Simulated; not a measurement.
# Si2NH5O2ClF: results and run times by method

Si2NH5O2ClF (SMILES O[SiH](F)N[SiH](O)Cl) has 12 atoms, and is taken here as neutral and with spin multiplicity 1. A run at the CCSD(T)/def2-TZVPP level (320 basis functions) took 5.5 s, on one NVIDIA H100 GPU and 2 threads of an AMD EPYC 7R13 (Zen 3). Every run below took under ten seconds.

Neighbour distances include: Si–Cl 2.06 Å, Si–F 1.60 Å, Si–O 1.63 Å, Si–N 1.70 to 1.71 Å. Single points, run with an electronic-structure code. Each run used one NVIDIA H100 GPU and 2 threads of an AMD EPYC 7R13 (Zen 3).

| Method | Basis | Energy (hartree) | Correlation energy (hartree) | HOMO–LUMO gap (eV) | Dipole (D) | Wall time | Notes |
| --- | --- | --- | --- | --- | --- | --- | --- |
| PBE-D4 | def2-TZVPP (320 functions) | −1346.91234 | – | 6.53 | 2.90 | 2.2 s | also forces |
| r²SCAN-D4 | def2-TZVPP (320 functions) | −1347.49953 | – | 7.44 | 2.98 | 2.5 s | also forces |
| PBE0-D4 | def2-TZVPP (320 functions) | −1347.01158 | – | 8.86 | – | 2.4 s |  |
| ωB97M-V | def2-TZVPP (320 functions) | −1347.57659 | – | 12.67 | 3.00 | 3.3 s | also forces |
| ωB97X-V | def2-TZVPP (320 functions) | −1347.45644 | – | 13.25 | – | 2.8 s |  |
| B2PLYP | def2-TZVPP (320 functions) | −1347.16443 | – | – | – | 2.3 s | 19 frozen orbitals |
| MP2 | def2-QZVPP (588 functions) | −1345.91259 | −1.47657 | – | – | 3.8 s | 19 frozen orbitals |
| CCSD(T) | def2-TZVPP (320 functions) | −1345.83710 | −1.44799 | – | – | 5.5 s | 19 frozen orbitals |

No ratio to PBE-D4/def2-TZVPP is drawn for the higher levels, because of different settings or a GPU on a shared host.

The CCSD(T)/def2-TZVPP run was launched with `dft run in.yaml --threads 2 --pin off --events-out ev --progress --plain --max-ram 22528MiB --backend cuda --devices 0, --max-vram 18GiB`.

Each time is the wall time of a single run on a host shared with other jobs, which makes it rough. Other jobs may have used the GPU too. The times of the program are those of a development build of December 2026. Unless noted, its times include a search for a lower state from other starts. Results belong to these settings; their convergence is not shown here.
